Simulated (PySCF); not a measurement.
# Timings for C5H8O4Si: KT3 and PBE0

C5H8O4Si (SMILES O=C(O[SiH3])C(=O)OC1CC1) has 18 atoms, and is taken here as neutral and with spin multiplicity 1. An NMR calculation at the PBE0/pcSseg-1 level (217 basis functions) finished in 41 s in PySCF, on 1 thread of an Arm Neoverse V2. Every run below took under a minute.

Neighbour distances include: Si–O 1.72 Å, C–O 1.20 to 1.41 Å, C–C 1.49 to 1.53 Å, Si–H 1.48 to 1.49 Å. NMR calculations, run with PySCF 2.14.0 (with in-house routines). Settings: pcSseg-1 (217 functions); density fitting. Each run used 1 thread of an Arm Neoverse V2.
- KT3: 52 s; mean C shielding 109.7 ppm, mean H shielding 28.48 ppm, HOMO–LUMO gap 3.79 eV
- PBE0 (continuum solvent, methanol): 41 s; mean C shielding 106.6 ppm, mean H shielding 28.25 ppm, HOMO–LUMO gap 6.12 eV

No ratio is drawn from the two times, since the runs differ in settings.

Each time is the wall time of a single run on a shared host, where other jobs can slow it. Results belong to these settings; their convergence is not shown here.
